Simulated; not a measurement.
# What PBEsol and r²SCAN cost for Rb2TiCl6

The system is a crystal of composition Rb2TiCl6. A relaxation of cell and atoms at the r²SCAN+rVV10 level (9 atoms, 6×6×2 k mesh) finished in 3.5 min, on 4 threads of an Intel Xeon 6975P-C (Granite Rapids). Every run below took under five minutes.

Starting cell: 9 atoms, space group C2/m, edges of 6.278, 6.278 and 12.067 Å, angles of 87.9°, 87.9° and 33.5°, 29.16 Å³ per atom. Relaxation of cell and atoms, computed with an electronic-structure code. Settings: plane waves to 500 eV with PAW; a 6×6×2 k mesh; no spin polarisation. r²SCAN+rVV10 took 3.5 min on 4 threads of an Intel Xeon 6975P-C (Granite Rapids). Result: relaxed volume 28.03 Å³/atom, no gap.

Starting cell: 9 atoms, space group C2/m, edges of 6.660, 6.660 and 9.246 Å, angles of 111.5°, 111.5° and 41.4°, 27.72 Å³ per atom. Relaxation of cell and atoms, run with an electronic-structure code. Further output: fields on a grid. Settings: plane waves to 420 eV with PAW; a 6×6×4 k mesh; no spin polarisation. PBEsol took 4.6 min on 4 threads of an Intel Xeon 6975P-C (Granite Rapids). Result: relaxed volume 29.16 Å³/atom, no gap.

The r²SCAN+rVV10 run was launched with `dft run input.yaml --threads 4 --pin off --max-ram 4608MiB --backend cpu --events-out ev --progress --plain --runs-dir out`.

Times are wall-clock times, each measured once on a host shared with other jobs, which makes it rough. The program was a development build of December 2026, and later builds may differ in speed. Results belong to these settings; their convergence is not shown here.
